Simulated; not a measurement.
# The cost of calculations on NaLi3N4H8

The system is a crystal of composition NaLi3N4H8. A run at the r²SCAN level (16 atoms, 8×8×8 k mesh) finished in 41 s, on 1 thread of an AMD EPYC 9R45 (Zen 5). Every run below took under a minute.

Cell: 16 atoms, space group I-4, edges of 6.876 Å, angles of 136.3°, 136.3° and 63.5°, 9.57 Å³ per atom. Single points with forces, stress, populations and field gradients, run with an electronic-structure code. Settings: an 8×8×8 k mesh; no spin polarisation. Each one ran with 1 thread of an AMD EPYC 9R45 (Zen 5).

| Method | Basis | Gap (eV) | Pressure (GPa) | Largest force (eV/Å) | Wall time | Notes |
| --- | --- | --- | --- | --- | --- | --- |
| PBE | PAW, 420 eV | 2.59 | −0.3 | 0.047 | 22 s | also fields on a grid |
| r²SCAN | PAW, 500 eV | 3.02 | −2.2 | 0.335 | 41 s |  |

No cost ratio is given, since the runs differ in settings.

The r²SCAN run was launched with `dft run input.yaml --threads 1 --pin off --max-ram 2560MiB --backend cpu --events-out ev --progress --plain --runs-dir out`.

Times are wall-clock times, each measured once on a shared host, where other jobs can slow it. The times of the program are those of a development build of December 2026. Gaps are read on the k mesh, which can miss the band edges. Results belong to these settings; their convergence is not shown here.
